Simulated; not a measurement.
# How long does CCSD(T) take for CH2BGaN?

CH2BGaN (SMILES B[N][C][Ga]) has 6 atoms, and is taken here as neutral and with spin multiplicity 2. A run at the CCSD(T)/def2-SVP level (84 basis functions) finished in 17 s, on 2 threads of an Intel Xeon at 2.7 GHz. Every run below took under a minute.

Neighbour distances: Ga–C 2.12 Å, C–N 1.21 Å, B–N 1.41 Å, B–H 1.21 Å. Single points, run with an electronic-structure code. Settings: unrestricted. Each one ran with 2 threads of an Intel Xeon at 2.7 GHz.

| Method | Basis | Energy (hartree) | Correlation energy (hartree) | Wall time | Notes |
| --- | --- | --- | --- | --- | --- |
| MP2 | def2-TZVPP (169 functions) | −2042.05208 | −0.62546 | 20 s | 12 frozen orbitals |
| CCSD(T) | def2-SVP (84 functions) | −2041.63226 | −0.58931 | 17 s | 12 frozen orbitals |

No cost ratio is given, since the runs differ in settings.

Another geometry was used too. Neighbour distances: Ga–C 2.08 Å, C–N 1.20 Å, B–N 1.37 Å, B–H 1.17 to 1.18 Å. Single point, run with an electronic-structure code. Settings: def2-SVP (84 functions); unrestricted; no search from other starts. r²SCAN-D4 took 2.0 s on 2 threads of an Intel Xeon at 2.7 GHz. Result: energy −2043.30543 hartree.

The CCSD(T)/def2-SVP run was launched with `dft run input.yaml --threads 2 --pin off --max-ram 4350MiB --events-out events.jsonl --progress --plain --runs-dir runs`.

Each time is the wall time of a single run on a shared host, where other jobs can slow it. The times of the program are those of a development build of December 2026. Unless noted, its times include a search for a lower state from other starts. The results hold for the settings shown, and need not be converged.
